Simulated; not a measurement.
# How long does PBE0 take for C7H7CoO3?

C7H7CoO3 has 18 atoms, and is taken here with a charge of +1 and with spin multiplicity 2. A run at the PBE0-D4/def2-TZVP level (397 basis functions) needed 13 s, on one NVIDIA H100 GPU and 2 threads of an AMD EPYC 7R13 (Zen 3). Every run below took under a minute.

Neighbour distances: Co–C 1.77 to 2.09 Å, C–O 1.16 Å, C–C 1.43 to 1.51 Å, C–H 1.10 to 1.11 Å. Single points, computed with an electronic-structure code. Settings: def2-TZVP (397 functions); unrestricted; no search from other starts. Each one ran with one NVIDIA H100 GPU and 2 threads of an AMD EPYC 7R13 (Zen 3).

| Method | Energy (hartree) | Wall time | Notes |
| --- | --- | --- | --- |
| LDA | −1872.79724 | 6.5 s | started from an earlier run |
| PBE-D4 | −1878.63555 | 14 s | started from an earlier run |
| B97M-V | −1879.03496 | 12 s | started from an earlier run |
| r²SCAN-D4 | −1879.13973 | 10 s | started from an earlier run |
| LC-ωPBE | −1878.83998 | 12 s | started from an earlier run |
| PBE0-D4 | −1878.57889 | 13 s |  |

No ratio to PBE-D4 is drawn for the higher levels, because of different settings or a start from an earlier run.

The PBE0-D4 run was launched with `dft run in.yaml --threads 2 --pin off --events-out ev --progress --plain --max-ram 32768MiB --backend cuda --devices 0, --max-vram 18GiB`.

Times are wall-clock times, each measured once on a shared host, where other jobs can slow it. Other jobs may have used the GPU too. The times of the program are those of a development build of December 2026. The results hold for the settings shown, and need not be converged.
